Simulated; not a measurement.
# SnSi2H2F at 2 levels of theory: results, times and hardware

SnSi2H2F (SMILES F[Si](=[SiH+])[SnH]) has 6 atoms, and is taken here with a charge of +1 and with spin multiplicity 1. A run at the r²SCAN-D4/def2-SVP level (86 basis functions) needed 5.7 s, on 1 thread of an AMD EPYC (Zen 3). Every run below took under ten seconds.

Neighbour distances include: Sn–Si 2.72 Å, Si–Si 2.36 Å, Si–F 1.64 Å, Sn–H 1.89 Å. Single points, computed with an electronic-structure code. Each one ran with 1 thread of an AMD EPYC (Zen 3).

| Method | Basis | Energy (hartree) | HOMO–LUMO gap (eV) | Wall time | Notes |
| --- | --- | --- | --- | --- | --- |
| r²SCAN-D4 | def2-SVP (86 functions) | −893.72555 | 1.64 | 5.7 s | no search from other starts; core potential |
| HF | STO-3G (52 functions) | −6633.43816 | – | 2.6 s |  |

No cost ratio is given, since the runs differ in settings.

The r²SCAN-D4/def2-SVP run was launched with `dft run input.yaml --threads 1 --pin off --max-ram 2610MiB --events-out events.jsonl --progress --plain --runs-dir runs`.

Each time is the wall time of a single run on a shared host, where other jobs can slow it. The program was a development build of December 2026, and later builds may differ in speed. Unless noted, its times include a search for a lower state from other starts. The results hold for the settings shown, and need not be converged.
